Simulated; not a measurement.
# Timings for CdSi15C16: PBE, HSE06 and more

The system is a supercell of composition CdSi15C16 with a charge of +1 per cell. A run at the HSE06 level (32 atoms, 1×1×1 shifted k mesh) finished in 18 s, on one NVIDIA H100 GPU and 2 threads of an AMD EPYC 7R13 (Zen 3), building on an earlier run. Every run below took under a minute.

Cell: 32 atoms, edges of 7.586 Å, angles of 109.5°, 10.50 Å³ per atom. Single points with forces, run with an electronic-structure code. Settings: a 1×1×1 shifted k mesh; spin-polarised; total moment held. Each one ran with one NVIDIA H100 GPU and 2 threads of an AMD EPYC 7R13 (Zen 3).

| Method | Basis | Gap (eV) | Largest force (eV/Å) | Net moment (μB) | Wall time | Notes |
| --- | --- | --- | --- | --- | --- | --- |
| PBE | PAW (an earlier set), 550 eV | 0.32 | 0.177 | 1.00 | 3.0 s |  |
| r²SCAN | PAW (an earlier set), 500 eV | 0.63 | 0.132 | 1.00 | 2.3 s |  |
| HSE06 | PAW (an earlier set), 420 eV | – | 0.204 | – | 18 s | started from an earlier run; also populations, field gradients and analysis of states |

No ratio to PBE is drawn for r²SCAN or HSE06, since the runs differ in settings. At one k point in this cell, the results of HSE06 may be off.

Each time is the wall time of a single run on a shared host, where other jobs can slow it. Other jobs may have used the GPU too. The times of the program are those of a development build of December 2026. With spin, its times can include a search for a lower state. Gaps lie between the cell's highest filled and lowest empty level on the k mesh. The 1×1×1 mesh is coarse, and a denser one would cost more. Results belong to these settings; their convergence is not shown here.
